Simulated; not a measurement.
# What PBE and r²SCAN cost for Na5BrCl4

The system is a crystal of composition Na5BrCl4. A relaxation of cell and atoms at the r²SCAN+rVV10 level (10 atoms, 6×6×6 k mesh) finished in 61 s, on 4 threads of an Arm Neoverse V1. Every run below took under five minutes.

Starting cell: 10 atoms, space group R-3m, edges of 16.526 Å, angles of 13.9°, 22.78 Å³ per atom. Relaxation of cell and atoms, computed with an electronic-structure code. Settings: plane waves to 500 eV with PAW; a 6×6×6 k mesh; no spin polarisation. r²SCAN+rVV10 took 61 s on 4 threads of an Arm Neoverse V1. Result: relaxed volume 22.36 Å³/atom, gap 5.05 eV.

Another cell: 10 atoms, space group R-3m, edges of 4.010, 4.010 and 16.526 Å, angles of 83°, 83° and 60°, 22.78 Å³ per atom. Single point with forces, stress, Bader charges and fields on a grid, run with an electronic-structure code. Settings: plane waves to 420 eV with PAW; a 9×9×8 k mesh; no spin polarisation. PBE took 2.5 min on 2 threads of an Arm Neoverse N1. Result: gap 4.30 eV, pressure 1.3 GPa, largest force 0.010 eV/Å.

The r²SCAN+rVV10 run was launched with `dft run input.yaml --threads 4 --pin off --max-ram 4608MiB --backend cpu --events-out ev --progress --plain --runs-dir out`.

Times are wall-clock times, each measured once on a host shared with other jobs, which makes it rough. The program was a development build of December 2026, and later builds may differ in speed. Gaps are read on the k mesh, which can miss the band edges. Results belong to these settings; their convergence is not shown here.
